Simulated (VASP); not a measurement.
SrP2Te4 at 2 levels of theory: results, times and hardware

The system is a crystal of composition SrP2Te4. A run at the r²SCAN level (7 atoms, 6×6×8 k mesh) needed 13 min in VASP, with 1 MPI rank on an AMD EPYC (Zen 5).

Starting cell: 7 atoms, space group P6/mmm, edges of 5.706, 5.706 and 8.203 Å, angles of 90°, 90° and 120°, 33.04 Å³ per atom. Relaxation of cell and atoms, run with VASP 6.6.1. Settings: plane waves to 500 eV with PAW (P, Sr_sv, Te); a 12×12×6 k mesh; no spin polarisation. PBE took 49 min with 1 MPI rank on an AMD EPYC (Zen 5). Result: relaxed volume 32.53 Å³/atom, no gap.

Another cell: 7 atoms, space group P6/mmm, edges of 6.420, 6.420 and 5.877 Å, angles of 90°, 90° and 120°, 29.97 Å³ per atom. Single point with forces and stress, computed with VASP 6.6.1. Settings: plane waves to 550 eV with PAW (P, Sr_sv, Te); a 6×6×8 k mesh; no spin polarisation. r²SCAN took 13 min with 1 MPI rank on an AMD EPYC (Zen 5). Result: no gap, pressure 0.0 GPa.

The time of r²SCAN includes a first step with PBE, which took 3.0 min.

Each step of the r²SCAN run was launched with:
    mpirun -np 1 vasp_std > vasp.out

Times are wall-clock times, each measured once on a shared host, where other jobs can slow it. Results belong to these settings; their convergence is not shown here.
